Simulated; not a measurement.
# Nb3N3: results and run times by method

Nb3N3 has 6 atoms, and is taken here as neutral and with spin multiplicity 1. A run at the CCSD(T)/def2-SVP level (135 basis functions) needed 72 s, on 4 threads of an Arm Neoverse V2, building on an earlier run. Every run below took under five minutes.

Neighbour distances: Nb–Nb 2.27 to 2.69 Å, Nb–N 1.86 to 2.15 Å, N–N 1.13 Å. Single points, run with an electronic-structure code. Settings: no search from other starts; core potential; started from an earlier run. Each run used 4 threads of an Arm Neoverse V2.

| Method | Basis | Energy (hartree) | Correlation energy (hartree) | HOMO–LUMO gap (eV) | Wall time | Notes |
| --- | --- | --- | --- | --- | --- | --- |
| PBE-D4 | def2-TZVP (213 functions) | −335.18968 | – | 1.02 | 2.9 s |  |
| r²SCAN-D4 | def2-TZVP (213 functions) | −335.25437 | – | 1.12 | 5.5 s |  |
| PBE0-D4 | def2-TZVP (213 functions) | −335.01082 | – | 2.35 | 4.6 s |  |
| ωB97M-V | def2-TZVP (213 functions) | −334.85848 | – | 5.42 | 22 s |  |
| MP2 | def2-TZVP (213 functions) | −334.39952 | −2.08812 | – | 12 s | 3 frozen orbitals |
| RPA@PBE | def2-TZVP (213 functions) | −334.81542 | −2.60546 | – | 6.5 s | 3 frozen orbitals |
| CCSD(T) | def2-SVP (135 functions) | −333.69671 | −1.63433 | – | 72 s | 3 frozen orbitals |

No ratio to PBE-D4/def2-TZVP is drawn for the higher levels, because of different settings or a start from an earlier run. The T1 diagnostic reaches 0.054, so coupled cluster is less dependable here than usual.

The CCSD(T)/def2-SVP run was launched with `dft run in.yaml --threads 4 --pin off --events-out ev --progress --plain --max-ram 4787MiB`.

Times are wall-clock times, each measured once on a shared host, where other jobs can slow it. The times of the program are those of a development build of December 2026. The results hold for the settings shown, and need not be converged.
